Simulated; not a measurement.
# How long does r²SCAN take for BSiHClF2?

BSiHClF2 (SMILES FB=[SiH-](F)Cl) has 6 atoms, and is taken here with a charge of −1 and with spin multiplicity 1. A run at the r²SCAN-D4/def2-SVPD level (125 basis functions) finished in 1.0 s, on 2 threads of an Intel Xeon 6975P-C (Granite Rapids).

Neighbour distances include: Si–Cl 2.23 Å, Si–F 1.67 Å, B–Si 1.90 Å, B–F 1.39 Å. Single points, computed with an electronic-structure code. Hardware for each run: 2 threads of an Intel Xeon 6975P-C (Granite Rapids).
- r²SCAN-D4 (def2-SVPD, 125 functions; no search from other starts): 1.0 s; energy −974.39346 hartree, HOMO–LUMO gap 1.14 eV
- HF (STO-3G, 34 functions): 0.10 s; energy −961.07262 hartree

No cost ratio is given, since the runs differ in settings. The highest filled level lies above zero in at least one run, where the extra charge is then held only by the finite basis.

The r²SCAN-D4/def2-SVPD run was launched with `dft run input.yaml --threads 2 --pin off --max-ram 4350MiB --events-out events.jsonl --progress --plain --runs-dir runs`.

Each time is the wall time of a single run on a shared host, where other jobs can slow it. The program was a development build of December 2026, and later builds may differ in speed. Unless noted, its times include a search for a lower state from other starts. The results hold for the settings shown, and need not be converged.
